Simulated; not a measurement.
Timings for TlI: PBE, G₀W₀@PBE and more

The system is a crystal of composition TlI. A run at the G₀W₀@PBE level (2 atoms, 4×4×4 k mesh) finished in 6.4 min, on 2 threads of an Arm Neoverse V1. Every run below took under ten minutes.

Cell: 2 atoms, space group Fm-3m, edges of 4.921 Å, angles of 60°, 42.13 Å³ per atom. Single points, computed with an electronic-structure code. Settings: no spin polarisation. Each run used 2 threads of an Arm Neoverse V1.

Method    Basis        k mesh  Gap (eV)  Pressure (GPa)  Wall time  Notes
PBE       PAW, 420 eV  6×6×6   2.00      1.1             2.2 s      also forces, stress and bands on a path
r²SCAN    PAW, 500 eV  6×6×6   2.34      0.7             3.8 s      also forces, stress, bands on a path and fields on a grid
HF        PAW, 420 eV  4×4×4   7.28      5.1             50 s       also forces, stress and bands on a path
HSE06     PAW, 420 eV  4×4×4   2.60      1.1             44 s       also forces, stress, bands on a path and fields on a grid
PBE0      PAW, 420 eV  4×4×4   3.23      1.0             43 s       also forces, stress and bands on a path
G₀W₀@PBE  PAW, 420 eV  4×4×4   3.04      –               6.4 min    624 empty bands; screening to 220 eV; contour deformation

On like hardware and at like settings, PBE0 took about 0.86 times as long as HF. A ratio under one can come from fewer iterations or a quieter host. No ratio to HF is drawn for HSE06 or G₀W₀@PBE, since the runs differ in settings. The 3.04 eV of G₀W₀@PBE is a quasiparticle gap; its starting point has 2.00 eV.

Starting cell: 2 atoms, space group Fm-3m, edges of 4.927 Å, angles of 60°, 42.28 Å³ per atom. Relaxations of cell and atoms, computed with an electronic-structure code. Settings: a 6×6×6 k mesh; no spin polarisation. Each run used 2 threads of an Arm Neoverse V1.

Method        Basis        Relaxed volume (Å³/atom)  Gap (eV)  Wall time
PBE-D4        PAW, 420 eV  45.66                     2.24      8.1 s
r²SCAN+rVV10  PAW, 500 eV  42.13                     2.27      15 s

No ratio is drawn from the two times, since the runs differ in settings.

The G₀W₀@PBE run was launched with:
    dft run input.yaml --threads 2 --pin off --max-ram 2211MiB --backend cpu --events-out ev --progress --plain --runs-dir out

Times are wall-clock times, each measured once on a host shared with other jobs, which makes it rough. The program was a development build of December 2026, and later builds may differ in speed. Gaps are read on the k mesh, which can miss the band edges. Results belong to these settings; their convergence is not shown here.
